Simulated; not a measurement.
# C2H9N3OSi: results and run times by method

C2H9N3OSi (SMILES C=CO[Si](N)(N)N) has 16 atoms, and is taken here as neutral and with spin multiplicity 1. A run at the CCSD(T)/def2-SVP level (147 basis functions) took 36 s, on 4 threads of an Arm Neoverse V1.

Neighbour distances include: Si–O 1.71 Å, Si–N 1.72 to 1.74 Å, C–O 1.36 Å, C–C 1.35 Å. Single points, computed with an electronic-structure code. Each run used 4 threads of an Arm Neoverse V1.

| Method | Basis | Energy (hartree) | Correlation energy (hartree) | Wall time | Notes |
| --- | --- | --- | --- | --- | --- |
| MP2 | def2-TZVPP (354 functions) | −609.72140 | −1.31992 | 10 s | 11 frozen orbitals |
| CCSD(T) | def2-SVP (147 functions) | −609.04663 | −1.14369 | 36 s | 11 frozen orbitals |

No ratio is drawn from the two times, since the runs differ in settings.

Another geometry was used too. Neighbour distances include: Si–O 1.64 Å, Si–N 1.72 to 1.74 Å, C–O 1.35 Å, C–C 1.32 Å. Single point, computed with an electronic-structure code. Settings: def2-SVP (147 functions); no search from other starts. r²SCAN-D4 took 2.1 s on 4 threads of an Arm Neoverse V1. Result: energy −610.17627 hartree.

The CCSD(T)/def2-SVP run was launched with `dft run input.yaml --threads 4 --pin off --max-ram 7830MiB --events-out events.jsonl --progress --plain --runs-dir runs`.

Each time is the wall time of a single run on a host shared with other jobs, which makes it rough. The times of the program are those of a development build of December 2026. Unless noted, its times include a search for a lower state from other starts. The results hold for the settings shown, and need not be converged.
